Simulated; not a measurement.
# Timings for C6H5B: r²SCAN, CCSD(T) and more

C6H5B (SMILES C#CB1C=CC=C1) has 12 atoms, and is taken here as neutral and with spin multiplicity 1. A run at the CCSD(T)/def2-SVP level (123 basis functions) took 19 s, on 2 threads of an Intel Xeon Platinum 8488C (Sapphire Rapids). Every run below took under a minute.

Neighbour distances: C–C 1.23 to 1.51 Å, B–C 1.51 to 1.59 Å, C–H 1.08 to 1.10 Å. Single points, computed with an electronic-structure code. Hardware for each run: 2 threads of an Intel Xeon Platinum 8488C (Sapphire Rapids).

| Method | Basis | Energy (hartree) | Correlation energy (hartree) | Wall time | Notes |
| --- | --- | --- | --- | --- | --- |
| MP2 | def2-TZVPP (287 functions) | −255.80338 | −1.00758 | 14 s | 7 frozen orbitals |
| CCSD(T) | def2-SVP (123 functions) | −255.43983 | −0.92392 | 19 s | 7 frozen orbitals |

No cost ratio is given, since the runs differ in settings.

Another geometry was used too. Neighbour distances: C–C 1.21 to 1.48 Å, B–C 1.49 to 1.58 Å, C–H 1.05 to 1.08 Å. Single point, run with an electronic-structure code. Settings: def2-SVP (123 functions); no search from other starts. r²SCAN-D4 took 1.6 s on 2 threads of an Intel Xeon Platinum 8488C (Sapphire Rapids). Result: energy −256.03237 hartree, HOMO–LUMO gap 1.88 eV.

The CCSD(T)/def2-SVP run was launched with `dft run input.yaml --threads 2 --pin off --max-ram 5220MiB --events-out events.jsonl --progress --plain --runs-dir runs`.

Times are wall-clock times, each measured once on a shared host, where other jobs can slow it. The times of the program are those of a development build of December 2026. Unless noted, its times include a search for a lower state from other starts. The results hold for the settings shown, and need not be converged.
